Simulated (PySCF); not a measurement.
How long does CCSD(T) take for InHOI2?

InHOI2 has 5 atoms, and is taken here as neutral and with spin multiplicity 1. A run at the CCSD(T)/def2-SVP level (97 basis functions) finished in 92 s in PySCF, on 2 threads of an Intel Xeon Platinum 8259CL (Cascade Lake). Every run below took under five minutes.

Neighbour distances: In–I 2.62 to 2.64 Å, In–O 1.97 Å, O–H 0.96 Å. Single points, computed with PySCF 2.14.0. Settings: density fitting; core potential. Hardware for each run: 2 threads of an Intel Xeon Platinum 8259CL (Cascade Lake).

Method     Basis                       Energy (hartree)  Correlation energy (hartree)  HOMO–LUMO gap (eV)  Dipole (D)  Wall time  Notes
PBE-D4     def2-TZVPP (195 functions)  −861.45103        –                             3.32                0.88        23 s
SVWN5      def2-TZVPP (195 functions)  −859.89044        –                             3.18                0.92        19 s
r²SCAN-D4  def2-TZVPP (195 functions)  −861.81688        –                             3.79                0.92        35 s
B3LYP-D4   def2-TZVPP (195 functions)  −861.81056        –                             4.70                0.94        17 s
PBE0-D4    def2-TZVPP (195 functions)  −861.49877        –                             5.23                0.94        16 s
ωB97M-V    def2-TZVPP (195 functions)  −861.43882        –                             9.15                0.96        96 s
PBE-QIDH   def2-TZVPP (195 functions)  −860.97628        –                             –                   –           23 s       13 frozen orbitals
MP2        def2-TZVPP (195 functions)  −859.66093        −1.50658                      –                   –           6.3 s      13 frozen orbitals
CCSD(T)    def2-SVP (97 functions)     −858.56582        −0.53874                      –                   –           92 s       13 frozen orbitals

At the same numerical settings on the same kind of machine, ωB97M-V/def2-TZVPP took about 4.2 times as long as PBE-D4/def2-TZVPP, PBE-QIDH/def2-TZVPP about as long and MP2/def2-TZVPP about 0.27 times. A ratio under one can come from fewer iterations or a quieter host. No ratio to PBE-D4/def2-TZVPP is drawn for CCSD(T)/def2-SVP, since the runs differ in settings.

The CCSD(T)/def2-SVP run was launched with:
    python input.py

Each time is the wall time of a single run on a shared host, where other jobs can slow it. Results belong to these settings; their convergence is not shown here.
